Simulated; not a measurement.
BSi2F: results and run times by method

BSi2F (SMILES FB=[Si]=[Si]) has 4 atoms, and is taken here as neutral and with spin multiplicity 3, which need not be its ground state. A run at the r²SCAN-D4/def2-SVP level (64 basis functions) finished in 4.2 s, on 1 thread of an Intel Xeon Platinum 8259CL (Cascade Lake). Every run below took under ten seconds.

Neighbour distances: Si–Si 2.18 Å, B–Si 1.85 Å, B–F 1.35 Å. Single points, computed with an electronic-structure code. Settings: unrestricted. Hardware for each run: 1 thread of an Intel Xeon Platinum 8259CL (Cascade Lake).

Method     Basis                    Energy (hartree)  Wall time  Notes
r²SCAN-D4  def2-SVP (64 functions)  −703.16161        4.2 s      no search from other starts
HF         STO-3G (28 functions)    −693.41934        2.8 s

No ratio is drawn from the two times, since the runs differ in settings. ⟨S²⟩ of the unrestricted determinant reaches 2.48, against 2.00 for a pure spin state.

The r²SCAN-D4/def2-SVP run was launched with:
    dft run input.yaml --threads 1 --pin off --max-ram 2610MiB --events-out events.jsonl --progress --plain --runs-dir runs

Each time is the wall time of a single run on a shared host, where other jobs can slow it. The times of the program are those of a development build of December 2026. Unless noted, its times include a search for a lower state from other starts. Results belong to these settings; their convergence is not shown here.
